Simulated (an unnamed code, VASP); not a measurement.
# LuGa3Sb4: results and run times by method

The system is a crystal of composition LuGa3Sb4. A relaxation of cell and atoms at the r²SCAN+rVV10 level (8 atoms, 6×6×6 k mesh) needed 88 s in the unnamed code, on 4 threads of an Arm Neoverse V2.

Starting cell: 8 atoms, space group I4/mmm, edges of 7.126 Å, angles of 131.5°, 131.5° and 71°, 24.83 Å³ per atom. Relaxation of cell and atoms, run with the unnamed code. Settings: plane waves to 500 eV with PAW; a 6×6×6 k mesh; no spin polarisation. r²SCAN+rVV10 took 88 s on 4 threads of an Arm Neoverse V2. Result: relaxed volume 25.10 Å³/atom, no gap.

Starting cell: 8 atoms, space group I4/mmm, edges of 7.186 Å, angles of 131.6°, 131.6° and 70.9°, 25.43 Å³ per atom. Relaxation of cell and atoms, computed with VASP 6.6.1. Settings: plane waves to 600 eV with PAW (Ga_d, Lu, Sb); a 6×6×6 k mesh; no spin polarisation; PBEsol with 1 MPI rank on an Intel Xeon. Result: relaxed volume 24.90 Å³/atom, no gap.

The r²SCAN+rVV10 run was launched with `dft run input.yaml --threads 4 --pin off --max-ram 4608MiB --backend cpu --events-out ev --progress --plain --runs-dir out`.

Each time is the wall time of a single run on a shared host, where other jobs can slow it. The times of the unnamed code are those of a development build of December 2026. Results belong to these settings; their convergence is not shown here.
